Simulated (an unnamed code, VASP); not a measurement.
# PdSb2S4 at 2 levels of theory: results, times and hardware

The system is a crystal of composition PdSb2S4. A relaxation of cell and atoms at the r²SCAN+rVV10 level (7 atoms, 4×4×6 k mesh) took 2.9 min in the unnamed code, on 4 threads of an Intel Xeon at 2.5 GHz (Skylake/Cascade Lake).

Starting cell: 7 atoms, space group P-42m, edges of 5.689, 5.689 and 4.902 Å, angles of 90°, 22.66 Å³ per atom. Relaxation of cell and atoms, run with the unnamed code. Further output: fields on a grid. Settings: plane waves to 500 eV with PAW; a 4×4×6 k mesh; no spin polarisation. r²SCAN+rVV10 took 2.9 min on 4 threads of an Intel Xeon at 2.5 GHz (Skylake/Cascade Lake). Result: relaxed volume 23.59 Å³/atom, no gap.

Another cell: 7 atoms, space group P1, edges of 6.789, 6.469 and 3.866 Å, angles of 84.7°, 74.8° and 100.1°, 22.80 Å³ per atom. Single point with forces and stress, run with VASP 6.6.1. Settings: plane waves to 520 eV with PAW (Pd, S, Sb); a 4×4×4 k mesh; no spin polarisation; PBEsol, with 1 MPI rank on an Intel Xeon 6975P-C (Granite Rapids). Result: gap 0.45 eV, pressure 0.0 GPa, largest force 0.034 eV/Å.

A busy host probably lengthened the run of PBEsol.

The r²SCAN+rVV10 run was launched with `dft run input.yaml --threads 4 --pin off --max-ram 4608MiB --backend cpu --events-out ev --progress --plain --runs-dir out`.

Times are wall-clock times, each measured once on a host shared with other jobs, which makes it rough. The unnamed code was a development build of December 2026, and later builds may differ in speed. Gaps are read on the k mesh, which can miss the band edges. Results belong to these settings; their convergence is not shown here.
